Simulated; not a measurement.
# WB7 at 7 levels of theory: results, times and hardware

WB7 has 8 atoms, and is taken here as neutral and with spin multiplicity 4, which need not be its ground state. A run at the CCSD(T)/def2-SVP level (130 basis functions) finished in 72 s, on 4 threads of an Arm Neoverse V1, building on an earlier run. Every run below took under five minutes.

Neighbour distances: W–B 2.02 to 2.37 Å, B–B 1.54 to 1.86 Å. Single points, computed with an electronic-structure code. Settings: unrestricted; no search from other starts; core potential; started from an earlier run. Hardware for each run: 4 threads of an Arm Neoverse V1.

| Method | Basis | Energy (hartree) | Correlation energy (hartree) | Wall time | Notes |
| --- | --- | --- | --- | --- | --- |
| PBE-D4 | def2-TZVP (257 functions) | −240.63365 | – | 6.5 s |  |
| r²SCAN-D4 | def2-TZVP (257 functions) | −240.77572 | – | 14 s |  |
| B3LYP-D4 | def2-TZVP (257 functions) | −240.87456 | – | 12 s |  |
| PBE0-D4 | def2-TZVP (257 functions) | −240.59318 | – | 12 s |  |
| ωB97M-V | def2-TZVP (257 functions) | −240.64765 | – | 89 s |  |
| MP2 | def2-TZVP (257 functions) | −239.91745 | −1.00054 | 9.5 s | 7 frozen orbitals |
| CCSD(T) | def2-SVP (130 functions) | −239.64829 | −0.92865 | 72 s | 7 frozen orbitals |

No ratio to PBE-D4/def2-TZVP is drawn for the higher levels, because of different settings or a start from an earlier run. ⟨S²⟩ of the unrestricted determinant reaches 4.45, against 3.75 for a pure spin state. The T1 diagnostic reaches 0.052, so coupled cluster is less dependable here than usual.

The CCSD(T)/def2-SVP run was launched with `dft run in.yaml --threads 4 --pin off --events-out ev --progress --plain --max-ram 4787MiB`.

Times are wall-clock times, each measured once on a host shared with other jobs, which makes it rough. The times of the program are those of a development build of December 2026. Results belong to these settings; their convergence is not shown here.
